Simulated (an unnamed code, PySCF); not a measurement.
# How long does PBE0 take for C3H7O?

C3H7O (SMILES C1C[OH+]C1) has 11 atoms, and is taken here with a charge of +1 and with spin multiplicity 1. A geometry optimisation at the PBE0-D4/def2-SVP level (91 basis functions) took 33 s in the unnamed code, on 1 thread of an Intel Xeon Platinum 8259CL (Cascade Lake).

Neighbour distances at the start: C–O 1.53 Å, C–C 1.53 Å, O–H 0.99 Å, C–H 1.10 to 1.11 Å. Geometry optimisation, run with the unnamed code. Settings: def2-SVP (91 functions). PBE0-D4 took 33 s on 1 thread of an Intel Xeon Platinum 8259CL (Cascade Lake). Result: energy −193.06632 hartree.

Another geometry was used too. Neighbour distances: C–O 1.51 Å, C–C 1.53 Å, O–H 0.98 Å, C–H 1.10 Å. Single point, computed with PySCF 2.14.0 (with in-house routines). Settings: def2-TZVP (166 functions); density fitting; continuum solvent, cyclohexane; ωB97X-D3(BJ). Result: energy −193.63602 hartree, HOMO–LUMO gap 14.16 eV.

The PBE0-D4/def2-SVP run was launched with `dft run input.yaml --threads 1 --pin off --max-ram 2560MiB --backend cpu --events-out ev --progress --plain --runs-dir out`.

Each time is the wall time of a single run on a shared host, where other jobs can slow it. The unnamed code was a development build of December 2026, and later builds may differ in speed. Unless noted, its times include a search for a lower state from other starts. The results hold for the settings shown, and need not be converged.
